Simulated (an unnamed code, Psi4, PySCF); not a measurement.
# SnH2I2: results and run times by method

SnH2I2 (SMILES [I][SnH2][I]) has 5 atoms, and is taken here as neutral and with spin multiplicity 1. A run at the CCSD(T)/def2-TZVPP level (178 basis functions) needed 29 s in the unnamed code, on 4 threads of an Arm Neoverse V2.

Neighbour distances: Sn–I 2.67 Å, Sn–H 1.70 Å. Single points, run with the unnamed code. Settings: core potential. Each run used 4 threads of an Arm Neoverse V2.

| Method | Basis | Energy (hartree) | Correlation energy (hartree) | HOMO–LUMO gap (eV) | Dipole (D) | Wall time | Notes |
| --- | --- | --- | --- | --- | --- | --- | --- |
| BLYP-D4 | def2-TZVPP (178 functions) | −810.83864 | – | 3.52 | – | 1.4 s |  |
| revPBE-D4 | def2-TZVPP (178 functions) | −811.13560 | – | 3.68 | – | 1.3 s |  |
| B97M-V | def2-TZVPP (178 functions) | −810.97003 | – | 4.23 | – | 6.0 s |  |
| r²SCAN-D4 | def2-TZVPP (178 functions) | −811.31375 | – | 4.12 | 1.63 | 3.3 s | also forces |
| BHLYP-D4 | def2-TZVPP (178 functions) | −810.84359 | – | 7.30 | – | 2.6 s |  |
| HSE06-D4 | def2-TZVPP (178 functions) | −811.03190 | – | 4.79 | – | 2.1 s |  |
| PBE0-D4 | def2-TZVPP (178 functions) | −811.03690 | – | 5.54 | – | 1.9 s |  |
| B2PLYP | def2-TZVPP (178 functions) | −810.45204 | – | – | – | 3.7 s | 12 frozen orbitals |
| MP2 | def2-QZVPP (306 functions) | −809.80235 | −1.87111 | – | – | 7.0 s | 12 frozen orbitals |
| RPA@PBE | def2-TZVPP (178 functions) | −809.57760 | −1.69468 | – | – | 3.6 s | 12 frozen orbitals |
| CCSD(T) | def2-TZVPP (178 functions) | −809.21336 | −1.28708 | – | – | 29 s | 12 frozen orbitals |

With matching settings and hardware, B2PLYP/def2-TZVPP took about 2.6 times as long as BLYP-D4/def2-TZVPP, RPA@PBE/def2-TZVPP about 2.6 times and CCSD(T)/def2-TZVPP about 20 times. No ratio to BLYP-D4/def2-TZVPP is drawn for r²SCAN-D4/def2-TZVPP or MP2/def2-QZVPP, since the runs differ in settings.

Neighbour distances: Sn–I 2.67 Å, Sn–H 1.70 Å. Single points, computed with PySCF 2.14.0. Settings: def2-TZVPP (178 functions); core potential. Each run used 1 thread of an Arm Neoverse V1.

| Method | Energy (hartree) | Correlation energy (hartree) | HOMO–LUMO gap (eV) | Dipole (D) | Notes |
| --- | --- | --- | --- | --- | --- |
| PBE-D4 | −810.97178 | – | 3.65 | 1.50 |  |
| r²SCAN-D4 | −811.31374 | – | 4.12 | 1.62 |  |
| PBE0-D4 | −811.03693 | – | 5.54 | 1.63 |  |
| B2PLYP | −810.45204 | – | – | – | 12 frozen orbitals |
| MP2 | −809.24005 | −1.31377 | – | – | 12 frozen orbitals |

No ratio to PBE-D4 is drawn for the higher levels, since the runs differ in settings.

Neighbour distances: Sn–I 2.67 Å, Sn–H 1.70 Å. Single points, run with Psi4 1.11. Settings: density fitting; core potential. Each run used 2 threads of an AMD EPYC 7R43 (Zen 3).

| Method | Basis | Energy (hartree) | Correlation energy (hartree) | HOMO–LUMO gap (eV) | Dipole (D) | Notes |
| --- | --- | --- | --- | --- | --- | --- |
| PBE-D4 | def2-TZVPP (178 functions) | −810.97186 | – | 3.63 | 1.51 |  |
| r²SCAN-D4 | def2-TZVPP (178 functions) | −811.31345 | – | 4.11 | 1.64 |  |
| B3LYP-D4 | def2-TZVPP (178 functions) | −811.27390 | – | 5.01 | 1.61 |  |
| MP2 | def2-QZVPP (306 functions) | −809.80184 | −1.87070 | – | – | 12 frozen orbitals; density fitting for correlation |
| CCSD(T) | def2-TZVPP (178 functions) | −809.21334 | −1.28713 | – | – | 12 frozen orbitals; density fitting for correlation |

No ratio to PBE-D4/def2-TZVPP is drawn for the higher levels, since the runs differ in settings.

The CCSD(T)/def2-TZVPP (unnamed code) run was launched with `dft run in.yaml --threads 4 --pin off --events-out ev --progress --plain --max-ram 10444MiB`.

Each time is the wall time of a single run on a host shared with other jobs, which makes it rough. The times of the unnamed code are those of a development build of December 2026. Unless noted, its times include a search for a lower state from other starts. Results belong to these settings; their convergence is not shown here.
